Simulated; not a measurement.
# GaBNH3F: results and run times by method

GaBNH3F (SMILES FB[NH+]=[Ga-3].[H+]) has 7 atoms, and is taken here with a charge of −1 and with spin multiplicity 1. A run at the r²SCAN-D4/def2-SVPD level (125 basis functions) finished in 1.0 s, on 2 threads of an Intel Xeon 6975P-C (Granite Rapids). Every run below took under ten seconds.

Neighbour distances include: Ga–N 2.07 Å, B–F 1.38 Å, B–N 1.37 Å, N–H 1.02 Å. No bond of normal length joins GaBNH2F and H, which come within 2.19 Å. Single points, run with an electronic-structure code. Hardware for each run: 2 threads of an Intel Xeon 6975P-C (Granite Rapids).

| Method | Basis | Energy (hartree) | HOMO–LUMO gap (eV) | Wall time | Notes |
| --- | --- | --- | --- | --- | --- |
| r²SCAN-D4 | def2-SVPD (125 functions) | −2105.74130 | 2.48 | 1.0 s | no search from other starts |
| HF | STO-3G (36 functions) | −2078.63933 | – | 0.32 s |  |

No cost ratio is given, since the runs differ in settings. The highest filled level lies above zero in at least one run, where the extra charge is then held only by the finite basis.

The r²SCAN-D4/def2-SVPD run was launched with `dft run input.yaml --threads 2 --pin off --max-ram 4350MiB --events-out events.jsonl --progress --plain --runs-dir runs`.

Each time is the wall time of a single run on a shared host, where other jobs can slow it. The program was a development build of December 2026, and later builds may differ in speed. Unless noted, its times include a search for a lower state from other starts. Results belong to these settings; their convergence is not shown here.
